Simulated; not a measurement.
# How long does HSE06 take for CH7ClOSi2?

CH7ClOSi2 has 12 atoms, and is taken here with a charge of +1 and with spin multiplicity 2. A run at the HSE06-D3(BJ)-ATM/def2-SVPD level (174 basis functions) took 24 s, on 4 threads of an Arm Neoverse V2. Every run below took under a minute.

Neighbour distances include: C–Cl 1.85 Å, Si–C 1.90 Å, C–O 1.39 Å, Si–H 1.48 to 1.49 Å. Single point, computed with an electronic-structure code. Settings: aug-cc-pVDZ (190 functions); unrestricted; no search from other starts. BLYP-D3(BJ)-ATM took 11 s on 4 threads of an Arm Neoverse V2. Result: energy −1156.34214 hartree.

Another geometry was used too. Neighbour distances include: C–Cl 1.83 Å, Si–C 1.92 to 1.99 Å, C–O 1.42 Å, Si–H 1.40 to 1.56 Å. The geometry need not be a minimum. Single point with forces, computed with an electronic-structure code. Settings: def2-SVPD (174 functions); unrestricted. HSE06-D3(BJ)-ATM took 24 s on 4 threads of an Arm Neoverse V2. Result: energy −1155.39699 hartree.

The HSE06-D3(BJ)-ATM/def2-SVPD run was launched with `dft run in.yaml --threads 4 --pin off --events-out ev --progress --plain --max-ram 10444MiB`.

Times are wall-clock times, each measured once on a shared host, where other jobs can slow it. The times of the program are those of a development build of December 2026. Unless noted, its times include a search for a lower state from other starts. The results hold for the settings shown, and need not be converged.
